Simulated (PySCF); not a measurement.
Timings for C5H15NSi2: ωB97X-D and PBE0

C5H15NSi2 (SMILES C[SiH2]C=C[SiH2]N(C)C) has 23 atoms, and is taken here as neutral and with spin multiplicity 1. An NMR calculation at the PBE0/pcSseg-1 level (225 basis functions) needed 44 s in PySCF, on 1 thread of an Intel Xeon 6975P-C (Granite Rapids). Every run below took under a minute.

Neighbour distances include: Si–N 1.75 Å, Si–C 1.88 to 1.89 Å, C–N 1.44 Å, C–C 1.35 Å. NMR calculations, run with PySCF 2.14.0 (with in-house routines). Settings: pcSseg-1 (225 functions); density fitting. Each one ran with 1 thread of an Intel Xeon 6975P-C (Granite Rapids).

Method   Mean C shielding (ppm)  Mean H shielding (ppm)  HOMO–LUMO gap (eV)  Wall time  Notes
PBE0     105.7                   28.05                   5.29                44 s       continuum solvent, chloroform; also field gradients
ωB97X-D  105.8                   28.23                   9.02                44 s

No cost ratio is given, since the runs differ in settings.

Each time is the wall time of a single run on a shared host, where other jobs can slow it. Results belong to these settings; their convergence is not shown here.
